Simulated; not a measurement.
# How long does CCSD(T) take for Cu2Te?

Cu2Te has 3 atoms, and is taken here with a charge of −1 and with spin multiplicity 2. A run at the CCSD(T)/def2-SVPD level (103 basis functions) took 25 s, on 2 threads of an Arm Neoverse V1, building on an earlier run. Every run below took under five minutes.

Neighbour distances: Cu–Te 2.46 Å, Cu–Cu 2.37 Å. Single points, computed with an electronic-structure code. Settings: unrestricted; no search from other starts; core potential; started from an earlier run. Each one ran with 2 threads of an Arm Neoverse V1.

| Method | Basis | Energy (hartree) | Correlation energy (hartree) | Wall time | Notes |
| --- | --- | --- | --- | --- | --- |
| PBE-D4 | def2-TZVPD (155 functions) | −3548.70542 | – | 31 s | also forces |
| r²SCAN-D4 | def2-TZVPD (155 functions) | −3549.26179 | – | 39 s |  |
| PBE0-D4 | def2-TZVPD (155 functions) | −3548.69962 | – | 78 s |  |
| ωB97X-V | def2-TZVPD (155 functions) | −3548.82245 | – | 2.7 min |  |
| B2PLYP | def2-TZVPD (155 functions) | −3548.39671 | – | 36 s | 22 frozen orbitals |
| CCSD(T) | def2-SVPD (103 functions) | −3545.20690 | −0.72401 | 25 s | 22 frozen orbitals |

No ratio to PBE-D4/def2-TZVPD is drawn for the higher levels, since the runs differ in settings. ⟨S²⟩ of the unrestricted determinant reaches 0.93, against 0.75 for a pure spin state.

The CCSD(T)/def2-SVPD run was launched with `dft run in.yaml --threads 2 --pin off --events-out ev --progress --plain --max-ram 4352MiB`.

Times are wall-clock times, each measured once on a host shared with other jobs, which makes it rough. The times of the program are those of a development build of December 2026. The results hold for the settings shown, and need not be converged.
